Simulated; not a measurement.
# Timings for SiNH2Br3: PBE0, CCSD(T) and more

SiNH2Br3 (SMILES N[Si](Br)(Br)Br) has 7 atoms, and is taken here as neutral and with spin multiplicity 3, which need not be its ground state. A run at the CCSD(T)/def2-SVP level (138 basis functions) finished in 5.2 min, on 2 threads of an Arm Neoverse V1. Every run below took under ten minutes.

Neighbour distances: Si–Br 2.25 to 2.77 Å, Si–N 1.79 Å, N–H 1.02 Å. Single points, run with an electronic-structure code. Settings: unrestricted. Each run used 2 threads of an Arm Neoverse V1.
- MP2 (def2-TZVPP, 245 functions; 33 frozen orbitals): 77 s; energy −8063.02365 hartree, correlation energy −1.12958 hartree
- CCSD(T) (def2-SVP, 138 functions; 33 frozen orbitals): 5.2 min; energy −8061.75156 hartree, correlation energy −0.97895 hartree

No cost ratio is given, since the runs differ in settings.

Another geometry was used too. Neighbour distances: Si–Br 2.21 to 2.22 Å, Si–N 1.70 Å, N–H 1.01 Å. Single point, run with an electronic-structure code. Settings: def2-SVPD (183 functions); unrestricted. PBE0 took 2.8 min on 2 threads of an Arm Neoverse V1. Result: energy −8065.76100 hartree.

The CCSD(T)/def2-SVP run was launched with `dft run input.yaml --threads 2 --pin off --max-ram 6090MiB --events-out events.jsonl --progress --plain --runs-dir runs`.

Times are wall-clock times, each measured once on a host shared with other jobs, which makes it rough. The times of the program are those of a development build of December 2026. Unless noted, its times include a search for a lower state from other starts. The results hold for the settings shown, and need not be converged.
